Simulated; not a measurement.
# The cost of calculations on CH2AlGeO

CH2AlGeO has 6 atoms, and is taken here as neutral and with spin multiplicity 2. A run at the r²SCAN-D4/def2-SVP level (88 basis functions) took 1.5 s, on 2 threads of an Intel Xeon 6975P-C (Granite Rapids). Every run below took under ten seconds.

Neighbour distances include: Ge–O 1.90 Å, Ge–C 1.89 Å, Al–O 1.83 Å, Al–C 1.99 Å. Single points, computed with an electronic-structure code. Settings: unrestricted. Each one ran with 2 threads of an Intel Xeon 6975P-C (Granite Rapids).

| Method | Basis | Energy (hartree) | Wall time | Notes |
| --- | --- | --- | --- | --- |
| r²SCAN-D4 | def2-SVP (88 functions) | −2433.35092 | 1.5 s | no search from other starts |
| HF | STO-3G (39 functions) | −2403.07342 | 0.48 s |  |

No cost ratio is given, since the runs differ in settings.

The r²SCAN-D4/def2-SVP run was launched with `dft run input.yaml --threads 2 --pin off --max-ram 4350MiB --events-out events.jsonl --progress --plain --runs-dir runs`.

Each time is the wall time of a single run on a host shared with other jobs, which makes it rough. The program was a development build of December 2026, and later builds may differ in speed. Unless noted, its times include a search for a lower state from other starts. Results belong to these settings; their convergence is not shown here.
